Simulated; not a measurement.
# The cost of calculations on Rb4I3

Rb4I3 has 7 atoms, and is taken here as neutral and with spin multiplicity 2. A run at the RPA@PBE/def2-TZVP level (282 basis functions) took 48 s, on 4 threads of an Arm Neoverse V2, building on an earlier run.

Neighbour distances: Rb–I 3.55 Å, Rb–Rb 4.82 to 4.87 Å. Single points, run with an electronic-structure code. Settings: def2-TZVP (282 functions); unrestricted; no search from other starts; core potential; started from an earlier run. Each run used 4 threads of an Arm Neoverse V2.

| Method | Energy (hartree) | Correlation energy (hartree) | Dipole (D) | Wall time | Notes |
| --- | --- | --- | --- | --- | --- |
| BLYP-D4 | −989.57740 | – | – | 19 s |  |
| PBE-D4 | −989.83152 | – | 1.92 | 19 s | also forces |
| r²SCAN-D4 | −990.28998 | – | – | 41 s |  |
| LC-ωPBE | −990.09780 | – | – | 22 s |  |
| PBE0-D4 | −989.91964 | – | – | 25 s |  |
| MP2 | −987.38298 | −1.79204 | – | 26 s | 12 frozen orbitals |
| RPA@PBE | −987.87007 | −2.32276 | – | 48 s | 12 frozen orbitals |

No ratio to PBE-D4 is drawn for the higher levels, since the runs differ in settings.

The RPA@PBE run was launched with `dft run in.yaml --threads 4 --pin off --events-out ev --progress --plain --max-ram 4787MiB`.

Each time is the wall time of a single run on a host shared with other jobs, which makes it rough. The times of the program are those of a development build of December 2026. Results belong to these settings; their convergence is not shown here.
